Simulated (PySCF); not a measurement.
# The cost of calculations on C4H7GeNOS

C4H7GeNOS (SMILES CSc1c[c]([GeH3])no1) has 15 atoms, and is taken here as neutral and with spin multiplicity 1. An NMR calculation at the PBE0/6-31G* level (148 basis functions) took 16 s in PySCF, on 1 thread of an Arm Neoverse V2.

Neighbour distances include: Ge–C 1.93 Å, C–S 1.73 to 1.82 Å, N–O 1.37 Å, C–O 1.34 Å. NMR calculations, computed with PySCF 2.14.0 (with in-house routines). Settings: density fitting. Hardware for each run: 1 thread of an Arm Neoverse V2.

| Method | Basis | Mean C shielding (ppm) | Mean H shielding (ppm) | HOMO–LUMO gap (eV) | Wall time |
| --- | --- | --- | --- | --- | --- |
| LDA | def2-SVP (169 functions) | 85.4 | 27.59 | 4.11 | 22 s |
| PBE0 | 6-31G* (148 functions) | 89.9 | 28.67 | 6.23 | 16 s |

No ratio is drawn from the two times, since the runs differ in settings.

Times are wall-clock times, each measured once on a host shared with other jobs, which makes it rough. Results belong to these settings; their convergence is not shown here.
